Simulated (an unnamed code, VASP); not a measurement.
# How long does r²SCAN take for RuAl2?

The system is a periodic cell of composition RuAl2. A relaxation of cell and atoms at the r²SCAN+rVV10 level (6 atoms, 6×6×6 k mesh) finished in 23 min in VASP, with 1 MPI rank on an Intel Xeon.

Starting cell: 6 atoms, edges of 4.753, 4.753 and 4.420 Å, angles of 90°, 90° and 124.7°, 13.68 Å³ per atom. Relaxation of cell and atoms, computed with VASP 6.6.1. Settings: plane waves to 550 eV with PAW (Al, Ru_pv); a 6×6×6 k mesh; no spin polarisation. r²SCAN+rVV10 took 23 min with 1 MPI rank on an Intel Xeon. Result: relaxed volume 13.65 Å³/atom, no gap.

The time of r²SCAN+rVV10 includes a first relaxation with PBE, which took 5.2 min.

Starting cell: 12 atoms, space group P1, edges of 4.763, 4.745 and 8.961 Å, angles of 89.7°, 89.7° and 123.9°, 14.01 Å³ per atom. Relaxation of cell and atoms, computed with the unnamed code. Settings: plane waves to 420 eV with PAW; a 4×4×2 k mesh; no spin polarisation; PBEsol. Result: relaxed volume 13.69 Å³/atom, no gap.

Each step of the r²SCAN+rVV10 run was launched with `mpirun -np 1 vasp_std > vasp.out`.

Times are wall-clock times, each measured once on a shared host, where other jobs can slow it. The unnamed code was a development build of December 2026. The results hold for the settings shown, and need not be converged.
